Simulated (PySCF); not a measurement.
# What M06-2X and ωB97X cost for C3H6NO

C3H6NO (SMILES [CH2-]NC(C)=O) has 11 atoms, and is taken here with a charge of −1 and with spin multiplicity 1. A run at the ωB97X-D3(BJ)/ma-def2-TZVP level (211 basis functions) finished in 10 s in PySCF, on 1 thread of an Arm Neoverse V1. Every run below took under a minute.

Neighbour distances include: C–O 1.24 Å, C–N 1.34 to 1.44 Å, C–C 1.52 Å, N–H 1.01 Å. Single points, computed with PySCF 2.14.0 (with in-house routines). Settings: density fitting. Each one ran with 1 thread of an Arm Neoverse V1.
- M06-2X (def2-SVPD, 151 functions): 9.5 s; energy −247.58661 hartree, HOMO–LUMO gap 4.25 eV
- ωB97X-D3(BJ) (ma-def2-TZVP, 211 functions): 10 s; energy −248.05914 hartree, HOMO–LUMO gap 4.99 eV

No cost ratio is given, since the runs differ in settings. The highest filled level lies above zero in at least one run, where the extra charge is then held only by the finite basis.

Times are wall-clock times, each measured once on a shared host, where other jobs can slow it. Results belong to these settings; their convergence is not shown here.
